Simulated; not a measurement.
# Si2HOClF at 2 levels of theory: results, times and hardware

Si2HOClF (SMILES F[Si]1O[SiH]1Cl) has 6 atoms, and is taken here as neutral and with spin multiplicity 2. A run at the r²SCAN-D4/def2-SVP level (87 basis functions) needed 1.4 s, on 2 threads of an Intel Xeon 6975P-C (Granite Rapids). Every run below took under ten seconds.

Neighbour distances include: Si–Cl 2.00 Å, Si–Si 2.38 Å, Si–F 1.63 Å, Si–O 1.62 to 1.74 Å. Single points, computed with an electronic-structure code. Settings: unrestricted. Each one ran with 2 threads of an Intel Xeon 6975P-C (Granite Rapids).
- r²SCAN-D4 (def2-SVP, 87 functions; no search from other starts): 1.4 s; energy −1214.32499 hartree
- HF (STO-3G, 38 functions): 0.26 s; energy −1198.27125 hartree

No ratio is drawn from the two times, since the runs differ in settings.

The r²SCAN-D4/def2-SVP run was launched with `dft run input.yaml --threads 2 --pin off --max-ram 4350MiB --events-out events.jsonl --progress --plain --runs-dir runs`.

Times are wall-clock times, each measured once on a shared host, where other jobs can slow it. The program was a development build of December 2026, and later builds may differ in speed. Unless noted, its times include a search for a lower state from other starts. The results hold for the settings shown, and need not be converged.
